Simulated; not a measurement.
# How long does CCSD(T) take for C5H7BGe?

C5H7BGe (SMILES C#CC#C[B](C)[GeH3]) has 14 atoms, and is taken here as neutral and with spin multiplicity 1. A run at the CCSD(T)/def2-SVP level (151 basis functions) took 38 s, on 4 threads of an Arm Neoverse V1.

Neighbour distances include: B–Ge 2.08 Å, C–C 1.22 to 1.36 Å, B–C 1.50 to 1.57 Å, Ge–H 1.54 Å. Single points, computed with an electronic-structure code. Each one ran with 4 threads of an Arm Neoverse V1.

| Method | Basis | Energy (hartree) | Correlation energy (hartree) | Wall time | Notes |
| --- | --- | --- | --- | --- | --- |
| MP2 | def2-TZVPP (332 functions) | −2294.55166 | −1.13274 | 11 s | 15 frozen orbitals |
| CCSD(T) | def2-SVP (151 functions) | −2293.96102 | −1.04477 | 38 s | 15 frozen orbitals |

No ratio is drawn from the two times, since the runs differ in settings.

Another geometry was used too. Neighbour distances include: B–Ge 2.02 Å, C–C 1.21 to 1.35 Å, B–C 1.49 to 1.58 Å, Ge–H 1.50 Å. Single point, computed with an electronic-structure code. Settings: def2-SVP (151 functions); no search from other starts. r²SCAN-D4 took 1.7 s on 4 threads of an Arm Neoverse V1. Result: energy −2295.89964 hartree.

The CCSD(T)/def2-SVP run was launched with `dft run input.yaml --threads 4 --pin off --max-ram 7830MiB --events-out events.jsonl --progress --plain --runs-dir runs`.

Times are wall-clock times, each measured once on a shared host, where other jobs can slow it. The times of the program are those of a development build of December 2026. Unless noted, its times include a search for a lower state from other starts. The results hold for the settings shown, and need not be converged.
